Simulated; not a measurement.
# GeH4SCl2: results and run times by method

GeH4SCl2 has 8 atoms, and is taken here as neutral and with spin multiplicity 1. A geometry optimisation at the PBE0-D4/def2-SVP level (106 basis functions) took 28 s, on 2 threads of an Intel Xeon Platinum 8488C (Sapphire Rapids).

Neighbour distances at the start include: Ge–Cl 2.17 Å, Ge–S 2.24 Å, Ge–H 1.53 Å, Cl–H 1.33 Å. No bond of normal length joins GeH3SCl and HCl, which come within 2.60 Å. Geometry optimisation, computed with an electronic-structure code. Settings: def2-SVP (106 functions). PBE0-D4 took 28 s on 2 threads of an Intel Xeon Platinum 8488C (Sapphire Rapids). Result: energy −3396.69290 hartree, dipole 0.77 D.

Neighbour distances at the start include: Ge–Cl 2.19 Å, Ge–S 2.25 Å, Ge–H 1.53 to 1.55 Å, Cl–H 1.34 Å. No bond of normal length joins GeH3SCl and HCl, which come within 2.52 Å. Geometry optimisation, computed with an electronic-structure code. Settings: def2-SVP (106 functions). PBE-D4 took 33 s on 2 threads of an Arm Neoverse V1. Result: energy −3396.52321 hartree, dipole 0.89 D.

The PBE0-D4 run was launched with `dft run input.yaml --threads 2 --pin off --max-ram 3072MiB --backend cpu --events-out ev --progress --plain --runs-dir out`.

Each time is the wall time of a single run on a host shared with other jobs, which makes it rough. The times of the program are those of a development build of December 2026. Unless noted, its times include a search for a lower state from other starts. Results belong to these settings; their convergence is not shown here.
